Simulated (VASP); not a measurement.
# WAl4: results and run times by method

The system is a crystal of composition WAl4. A run at the r²SCAN level (5 atoms, 12×12×12 k mesh) finished in 19 min in VASP, with 1 MPI rank on an AMD EPYC (Zen 5).

Cell: 5 atoms, space group I4/mmm, edges of 5.465 Å, angles of 127°, 127° and 78.2°, 20.16 Å³ per atom. Single points with forces and stress, run with VASP 6.6.1. Settings: a 12×12×12 k mesh; no spin polarisation.

| Method | Basis | Gap (eV) | Pressure (GPa) | Wall time | Hardware |
| --- | --- | --- | --- | --- | --- |
| PBE | PAW (Al, W_sv), 500 eV | none | 0.0 | 4.4 min | 1 MPI rank, Intel Xeon |
| r²SCAN | PAW (Al, W_sv), 550 eV | none | −2.2 | 19 min | 1 MPI rank, AMD EPYC (Zen 5) |

No cost ratio is given, since the runs differ in hardware and settings. The time of r²SCAN includes a first step with PBE, which took 4.0 min.

Each step of the r²SCAN run was launched with `mpirun -np 1 vasp_std > vasp.out`.

Each time is the wall time of a single run on a shared host, where other jobs can slow it. The results hold for the settings shown, and need not be converged.
